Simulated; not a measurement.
# Timings for Pd3Si: PBE and r²SCAN

The system is a crystal of composition Pd3Si. A relaxation of cell and atoms at the r²SCAN level (16 atoms, 6×4×6 k mesh) took 2.3 min, on 8 threads of an Arm Neoverse V2.

Starting cell: 16 atoms, space group Pnma, edges of 5.925, 7.595 and 5.284 Å, angles of 90°, 14.86 Å³ per atom. Relaxations of cell and atoms, computed with an electronic-structure code. Settings: a 6×4×6 k mesh; no spin polarisation.

| Method | Basis | Relaxed volume (Å³/atom) | Gap (eV) | Wall time | Hardware |
| --- | --- | --- | --- | --- | --- |
| PBE | PAW, 420 eV | 14.85 | none | 5.9 min | 4 threads, Arm Neoverse N1 |
| r²SCAN | PAW, 500 eV | 14.51 | none | 2.3 min | 8 threads, Arm Neoverse V2 |

No cost ratio is given, since the runs differ in hardware and settings.

The r²SCAN run was launched with `dft run input.yaml --threads 8 --pin off --max-ram 20480MiB --backend cpu --events-out ev --progress --plain --runs-dir out`.

Each time is the wall time of a single run on a shared host, where other jobs can slow it. The program was a development build of December 2026, and later builds may differ in speed. The results hold for the settings shown, and need not be converged.
